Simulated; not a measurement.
# Timings for ZrGe23O47: PBEsol and r²SCAN

The system is a supercell of composition ZrGe23O47 with a charge of −1 per cell. A run at the r²SCAN level (71 atoms, 1×1×1 shifted k mesh) needed 9.9 s, on one NVIDIA GB300 GPU and 8 threads of an Arm Neoverse V2. Every run below took under a minute.

Cell: 71 atoms, edges of 8.856, 8.856 and 8.653 Å, angles of 90°, 9.56 Å³ per atom. Single point with forces, populations and analysis of states, run with an electronic-structure code. Settings: plane waves to 500 eV with PAW; a 1×1×1 shifted k mesh; spin-polarised; symmetry off. r²SCAN took 9.9 s on one NVIDIA GB300 GPU and 8 threads of an Arm Neoverse V2. Result: gap 0.46 eV, largest force 0.364 eV/Å, net moment 1.00 μB.

Starting cell: 71 atoms, edges of 8.856, 8.856 and 8.653 Å, angles of 90°, 9.56 Å³ per atom. Its atoms' positions may differ from those above. Relaxation of the atoms, computed with an electronic-structure code. Further output: populations. Settings: plane waves to 420 eV with PAW; a 1×1×1 shifted k mesh; spin-polarised; symmetry off. PBEsol took 18 s on one NVIDIA GB300 GPU and 8 threads of an Arm Neoverse V2. Result: gap 0.39 eV, net moment 1.00 μB.

The r²SCAN run was launched with `dft run in.yaml --threads 8 --pin off --max-ram 118750MiB --runs-dir r --events-out ev --progress --plain --backend cuda --devices 0,`.

Each time is the wall time of a single run on a host shared with other jobs, which makes it rough. Other jobs may have used the GPU too. The times of the program are those of a development build of December 2026. With spin, its times can include a search for a lower state. Gaps lie between the cell's highest filled and lowest empty level on the k mesh. The 1×1×1 mesh is coarse, and a denser one would cost more. The results hold for the settings shown, and need not be converged.
